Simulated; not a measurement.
# Timings for CH2FGeN: wPBEh and revPBE0

CH2FGeN has 6 atoms, and is taken here as neutral and with spin multiplicity 3, which need not be its ground state. A run at the revPBE0/aug-pcseg-2 level (243 basis functions) took 23 s, on 2 threads of an Arm Neoverse V2. Every run below took under a minute.

Neighbour distances: Ge–F 1.76 Å, C–N 1.16 Å, Ge–H 1.59 Å, C–H 1.07 Å. No bond of normal length joins GeHF and CHN, which come within 2.60 Å. Single points, computed with an electronic-structure code. Hardware for each run: 2 threads of an Arm Neoverse V2.

| Method | Basis | Energy (hartree) | Dipole (D) | Wall time | Notes |
| --- | --- | --- | --- | --- | --- |
| wPBEh | def2-TZVPD (186 functions) | −2270.39989 | 3.64 | 8.0 s | unrestricted; also forces |
| revPBE0 | aug-pcseg-2 (243 functions) | −2270.64799 | – | 23 s | restricted open-shell |

No ratio is drawn from the two times, since the runs differ in settings.

The revPBE0/aug-pcseg-2 run was launched with `dft run in.yaml --threads 2 --pin off --events-out ev --progress --plain --max-ram 4352MiB`.

Each time is the wall time of a single run on a shared host, where other jobs can slow it. The program was a development build of December 2026, and later builds may differ in speed. Unless noted, its times include a search for a lower state from other starts. The results hold for the settings shown, and need not be converged.
